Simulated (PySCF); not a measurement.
What PBE and B3LYP cost for C2H8N2OSi

C2H8N2OSi (SMILES N[SiH](N)CC=O) has 14 atoms, and is taken here as neutral and with spin multiplicity 1. An NMR calculation at the B3LYP/pcSseg-1 level (149 basis functions) finished in 16 s in PySCF, on 1 thread of an Arm Neoverse V1.

Neighbour distances include: Si–N 1.72 Å, Si–C 1.92 Å, C–O 1.21 Å, C–C 1.48 Å. NMR calculations, run with PySCF 2.14.0 (with in-house routines). Settings: pcSseg-1 (149 functions); density fitting. Each one ran with 1 thread of an Arm Neoverse V1.

Method   Mean C shielding (ppm)  Mean H shielding (ppm)  HOMO–LUMO gap (eV)  Wall time
KT3      67.8                    28.57                   4.09                24 s
PBE      56.0                    28.34                   3.87                26 s
B3LYP    54.0                    28.63                   5.98                16 s
LC-ωPBE  61.1                    28.63                   11.68               28 s
PBE0     59.8                    28.47                   6.48                14 s

With matching settings and hardware, PBE0 took about 0.56 times as long as PBE. A ratio under one can come from fewer iterations or a quieter host.

Each time is the wall time of a single run on a shared host, where other jobs can slow it. Results belong to these settings; their convergence is not shown here.
